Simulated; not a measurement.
# How long does CCSD(T) take for C2H8GaNO2?

C2H8GaNO2 (SMILES C[O][Ga]([NH2])[O]C) has 14 atoms, and is taken here as neutral and with spin multiplicity 1. A run at the CCSD(T)/def2-SVP level (142 basis functions) took 31 s, on 4 threads of an Arm Neoverse V1.

Neighbour distances include: Ga–O 1.77 to 1.78 Å, Ga–N 1.81 Å, C–O 1.40 to 1.41 Å, N–H 1.01 Å. Single points, computed with an electronic-structure code. Hardware for each run: 4 threads of an Arm Neoverse V1.

| Method | Basis | Energy (hartree) | Correlation energy (hartree) | HOMO–LUMO gap (eV) | Dipole (D) | Wall time | Notes |
| --- | --- | --- | --- | --- | --- | --- | --- |
| BLYP-D4 | def2-TZVPP (315 functions) | −2211.25803 | – | 4.58 | – | 3.5 s |  |
| revPBE-D4 | def2-TZVPP (315 functions) | −2211.04679 | – | 4.73 | – | 3.5 s |  |
| B97M-V | def2-TZVPP (315 functions) | −2210.82678 | – | 5.16 | – | 17 s |  |
| r²SCAN-D4 | def2-TZVPP (315 functions) | −2211.09323 | – | 5.35 | 1.78 | 8.5 s | also forces |
| HSE06-D4 | def2-TZVPP (315 functions) | −2210.66957 | – | 6.32 | – | 6.0 s |  |
| PBE0-D4 | def2-TZVPP (315 functions) | −2210.68497 | – | 7.10 | – | 5.5 s |  |
| r²SCANh-D4 | def2-TZVPP (315 functions) | −2211.06652 | – | 6.23 | – | 9.0 s |  |
| B2PLYP | def2-TZVPP (315 functions) | −2210.67874 | – | – | – | 11 s | 14 frozen orbitals |
| MP2 | def2-TZVPP (315 functions) | −2209.26173 | −1.26676 | – | – | 7.1 s | 14 frozen orbitals |
| RPA@PBE | def2-TZVPP (315 functions) | −2209.89981 | −1.99426 | – | – | 11 s | 14 frozen orbitals |
| CCSD(T) | def2-SVP (142 functions) | −2208.50727 | −1.10531 | – | – | 31 s | 14 frozen orbitals |

On like hardware and at like settings, B2PLYP/def2-TZVPP took about 3.0 times as long as BLYP-D4/def2-TZVPP, MP2/def2-TZVPP about 2.1 times and RPA@PBE/def2-TZVPP about 3.0 times. No ratio to BLYP-D4/def2-TZVPP is drawn for r²SCAN-D4/def2-TZVPP or CCSD(T)/def2-SVP, since the runs differ in settings.

The CCSD(T)/def2-SVP run was launched with `dft run in.yaml --threads 4 --pin off --events-out ev --progress --plain --max-ram 11315MiB`.

Each time is the wall time of a single run on a host shared with other jobs, which makes it rough. The times of the program are those of a development build of December 2026. Unless noted, its times include a search for a lower state from other starts. Results belong to these settings; their convergence is not shown here.
